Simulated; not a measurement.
# Timings for C2H5GaO: LDA, B2GP-PLYP and more

C2H5GaO has 9 atoms, and is taken here as neutral and with spin multiplicity 3, which need not be its ground state. A run at the B2GP-PLYP/cc-pVTZ level (203 basis functions) took 47 s, on 2 threads of an Arm Neoverse V1.

Neighbour distances: Ga–O 1.79 Å, C–O 1.39 Å, C–C 1.51 Å, C–H 1.09 to 1.10 Å. Single points, computed with an electronic-structure code. Settings: unrestricted. Each one ran with 2 threads of an Arm Neoverse V1.
- LDA (def2-SVPD, 141 functions; also forces): 19 s; energy −2074.50851 hartree, dipole 1.43 D
- B97M-V (aug-pcseg-2, 312 functions; also forces): 6.1 min; energy −2078.86477 hartree, dipole 1.36 D
- B2GP-PLYP (cc-pVTZ, 203 functions; 12 frozen orbitals): 47 s; energy −2078.59413 hartree

No ratio to LDA/def2-SVPD is drawn for B97M-V/aug-pcseg-2 or B2GP-PLYP/cc-pVTZ, since the runs differ in settings.

Another geometry was used too. Neighbour distances: Ga–O 1.79 Å, C–O 1.39 Å, C–C 1.52 Å, C–H 1.10 to 1.11 Å. Single point, run with an electronic-structure code. Settings: def2-TZVPD (213 functions); unrestricted. PBE0 took 50 s on 2 threads of an Arm Neoverse V2. Result: energy −2078.81137 hartree.

The B2GP-PLYP/cc-pVTZ run was launched with `dft run in.yaml --threads 2 --pin off --events-out ev --progress --plain --max-ram 4352MiB`.

Times are wall-clock times, each measured once on a shared host, where other jobs can slow it. The times of the program are those of a development build of December 2026. Unless noted, its times include a search for a lower state from other starts. Results belong to these settings; their convergence is not shown here.
